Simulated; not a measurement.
# How long does CCSD(T) take for LiBGeH4?

LiBGeH4 has 7 atoms, and is taken here as neutral and with spin multiplicity 1. A run at the CCSD(T)/def2-TZVPP level (154 basis functions) finished in 19 s, on 2 threads of an Arm Neoverse V2. Every run below took under a minute.

Neighbour distances include: B–Ge 1.91 Å, Li–Ge 2.76 Å, Li–B 2.17 Å, Ge–H 1.54 Å. Single points, run with an electronic-structure code. Settings: def2-TZVPP (154 functions). Each run used 2 threads of an Arm Neoverse V2.
- PBE-D4: 1.4 s; energy −2111.37363 hartree
- r²SCAN-D4: 2.8 s; energy −2111.72646 hartree
- B3LYP-D4: 1.9 s; energy −2111.82918 hartree
- PBE0-D4: 1.8 s; energy −2111.44025 hartree, HOMO–LUMO gap 3.91 eV
- ωB97M-V: 7.0 s; energy −2111.60436 hartree
- CCSD(T) (10 frozen orbitals): 19 s; energy −2110.27096 hartree, correlation energy −0.47589 hartree

At the same numerical settings on the same kind of machine, r²SCAN-D4 took about 2.1 times as long as PBE-D4, ωB97M-V about 5.2 times and CCSD(T) about 14 times.

The CCSD(T) run was launched with `dft run in.yaml --threads 2 --pin off --events-out ev --progress --plain --max-ram 4352MiB`.

Each time is the wall time of a single run on a shared host, where other jobs can slow it. The program was a development build of December 2026, and later builds may differ in speed. Unless noted, its times include a search for a lower state from other starts. Results belong to these settings; their convergence is not shown here.
